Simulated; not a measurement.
# SiNH3BrF: results and run times by method

SiNH3BrF has 7 atoms, and is taken here with a charge of +1 and with spin multiplicity 2. A run at the CCSD(T)/def2-TZVPP level (194 basis functions) finished in 6.5 s, on one NVIDIA H100 GPU and 2 threads of an AMD EPYC 7R13 (Zen 3). Every run below took under a minute.

Neighbour distances include: Si–Br 2.21 Å, Si–F 1.59 Å, Si–N 1.69 Å, Si–H 1.47 Å. Single points, run with an electronic-structure code. Settings: unrestricted.

| Method | Basis | Energy (hartree) | Correlation energy (hartree) | Wall time | Hardware | Notes |
| --- | --- | --- | --- | --- | --- | --- |
| PBE-D4 | def2-TZVPP (194 functions) | −3019.21776 | – | 9.0 s | 2 threads, AMD EPYC 7R13 (Zen 3) |  |
| r²SCAN-D4 | def2-TZVPP (194 functions) | −3019.79913 | – | 16 s | 2 threads, AMD EPYC 7R13 (Zen 3) |  |
| B3LYP-D4 | def2-TZVPP (194 functions) | −3019.96121 | – | 13 s | 2 threads, AMD EPYC 7R13 (Zen 3) |  |
| PBE0-D4 | def2-TZVPP (194 functions) | −3019.32612 | – | 10 s | 2 threads, AMD EPYC 7R13 (Zen 3) |  |
| ωB97M-V | def2-TZVPP (194 functions) | −3019.68193 | – | 55 s | 2 threads, AMD EPYC 7R13 (Zen 3) |  |
| B2PLYP | def2-TZVPP (194 functions) | −3019.29728 | – | 24 s | 2 threads, AMD EPYC 7R13 (Zen 3) | 16 frozen orbitals |
| MP2 | def2-QZVPP (363 functions) | −3018.11115 | −1.16693 | 11 s | 1 × NVIDIA H100 + 2 threads, AMD EPYC 7R13 (Zen 3) | 16 frozen orbitals |
| CCSD(T) | def2-TZVPP (194 functions) | −3017.73947 | −0.86182 | 6.5 s | 1 × NVIDIA H100 + 2 threads, AMD EPYC 7R13 (Zen 3) | 16 frozen orbitals |

No ratio to PBE-D4/def2-TZVPP is drawn for the higher levels, because of different hardware or settings or searches for a lower state.

The CCSD(T)/def2-TZVPP run was launched with `dft run in.yaml --threads 2 --pin off --events-out ev --progress --plain --max-ram 22528MiB --backend cuda --devices 0, --max-vram 18GiB`.

Times are wall-clock times, each measured once on a host shared with other jobs, which makes it rough. Other jobs may have used the GPU too. The times of the program are those of a development build of December 2026. Unless noted, its times include a search for a lower state from other starts. Results belong to these settings; their convergence is not shown here.
